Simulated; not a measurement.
# The cost of calculations on TaN2H5OF2

TaN2H5OF2 has 11 atoms, and is taken here as neutral and with spin multiplicity 1. A geometry optimisation at the B3LYP-D4/def2-SVP level (127 basis functions) finished in 92 s, on 2 threads of an Arm Neoverse V1.

Neighbour distances at the start include: Ta–F 1.93 Å, Ta–O 2.02 Å, Ta–N 2.16 Å, O–H 1.01 Å. Geometry optimisations, run with an electronic-structure code. Settings: def2-SVP (127 functions); core potential.

| Method | Energy (hartree) | Dipole (D) | Wall time | Hardware |
| --- | --- | --- | --- | --- |
| B3LYP-D4 | −444.44501 | 0.85 | 92 s | 2 threads, Arm Neoverse V1 |
| BHLYP-D4 | −444.11156 | 0.50 | 10 min | 2 threads, Intel Xeon at 2.5 GHz (Skylake/Cascade Lake) |

No ratio is drawn from the two times, since the runs differ in hardware.

The B3LYP-D4 run was launched with `dft run input.yaml --threads 2 --pin off --max-ram 3072MiB --backend cpu --events-out ev --progress --plain --runs-dir out`.

Times are wall-clock times, each measured once on a host shared with other jobs, which makes it rough. The program was a development build of December 2026, and later builds may differ in speed. Unless noted, its times include a search for a lower state from other starts. The results hold for the settings shown, and need not be converged.
